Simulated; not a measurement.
What PBE and r²SCAN0 cost for Pt3B2

The system is a periodic cell of composition Pt3B2. A run at the r²SCAN0 level (5 atoms, 6×6×4 k mesh) finished in 2.4 min, on 4 threads of an Arm Neoverse V1. Every run below took under five minutes.

Starting cell: 5 atoms, edges of 3.165, 3.165 and 7.368 Å, angles of 90.2°, 90.2° and 60.1°, 12.80 Å³ per atom. Relaxations at fixed volume, computed with an electronic-structure code. Settings: a 10×10×4 k mesh; no spin polarisation.

Method  Basis        Gap (eV)  Wall time  Hardware
PBE     PAW, 420 eV  none      17 s       8 threads, Arm Neoverse V1
r²SCAN  PAW, 500 eV  none      61 s       8 threads, Intel Xeon Platinum 8259CL (Cascade Lake)

No ratio is drawn from the two times, since the runs differ in hardware and settings.

Another cell: 5 atoms, space group P3m1, edges of 3.192, 3.192 and 7.252 Å, angles of 90°, 90° and 60°, 12.80 Å³ per atom. Single points with forces, stress, populations and fields on a grid, run with an electronic-structure code. Settings: a 6×6×4 k mesh; no spin polarisation. Each one ran with 4 threads of an Arm Neoverse V1.

Method   Basis        Gap (eV)  Pressure (GPa)  Largest force (eV/Å)  Wall time  Notes
PBE      PAW, 420 eV  none      −0.5            0.098                 3.1 s
r²SCAN0  PAW, 500 eV  none      −9.2            0.605                 2.4 min    also DOS

No cost ratio is given, since the runs differ in settings.

The r²SCAN0 run was launched with:
    dft run input.yaml --threads 4 --pin off --max-ram 8192MiB --backend cpu --events-out ev --progress --plain --runs-dir out

Each time is the wall time of a single run on a shared host, where other jobs can slow it. The program was a development build of December 2026, and later builds may differ in speed. Results belong to these settings; their convergence is not shown here.
